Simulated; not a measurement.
# InAlSiH4S: results and run times by method

InAlSiH4S has 8 atoms, and is taken here as neutral and with spin multiplicity 1. A run at the r²SCAN-D4/def2-SVP level (100 basis functions) finished in 2.5 s, on 2 threads of an Arm Neoverse V2. Every run below took under ten seconds.

Neighbour distances include: In–S 2.90 Å, In–Si 2.95 Å, In–Al 3.00 Å, Si–S 2.15 Å. Single points, computed with an electronic-structure code. Each run used 2 threads of an Arm Neoverse V2.

| Method | Basis | Energy (hartree) | HOMO–LUMO gap (eV) | Wall time | Notes |
| --- | --- | --- | --- | --- | --- |
| r²SCAN-D4 | def2-SVP (100 functions) | −1122.37358 | 2.22 | 2.5 s | no search from other starts; core potential |
| HF | STO-3G (58 functions) | −6602.93537 | – | 0.54 s |  |

No cost ratio is given, since the runs differ in settings.

The r²SCAN-D4/def2-SVP run was launched with `dft run input.yaml --threads 2 --pin off --max-ram 4350MiB --events-out events.jsonl --progress --plain --runs-dir runs`.

Each time is the wall time of a single run on a shared host, where other jobs can slow it. The times of the program are those of a development build of December 2026. Unless noted, its times include a search for a lower state from other starts. The results hold for the settings shown, and need not be converged.
